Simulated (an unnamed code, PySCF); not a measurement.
# How long does PBE0 take for C4H7NO2?

C4H7NO2 (SMILES N=CCCC(=O)O) has 14 atoms, and is taken here as neutral and with spin multiplicity 1. An NMR calculation at the PBE0/pcSseg-1 level (154 basis functions) took 16 s in PySCF, on 1 thread of an Arm Neoverse V1.

Neighbour distances include: C–O 1.20 to 1.34 Å, C–N 1.25 Å, C–C 1.50 to 1.53 Å, O–H 0.97 Å. Single points, run with the unnamed code. Each run used 4 threads of an Arm Neoverse V1.
- r²SCAN-D4 (def2-SVP, 133 functions; no search from other starts): energy −361.36984 hartree
- HF (STO-3G, 42 functions): energy −355.06655 hartree

Neighbour distances include: C–O 1.20 to 1.34 Å, C–N 1.25 Å, C–C 1.50 to 1.53 Å, O–H 0.97 Å. NMR calculation with field gradients, computed with PySCF 2.14.0 (with in-house routines). Settings: pcSseg-1 (154 functions); density fitting. PBE0 took 16 s on 1 thread of an Arm Neoverse V1. Result: mean C shielding 80.7 ppm, mean H shielding 26.76 ppm, HOMO–LUMO gap 7.14 eV.

The r²SCAN-D4/def2-SVP run was launched with `dft run input.yaml --threads 4 --pin off --max-ram 7830MiB --events-out events.jsonl --progress --plain --runs-dir runs`.

Each time is the wall time of a single run on a shared host, where other jobs can slow it. The results hold for the settings shown, and need not be converged.
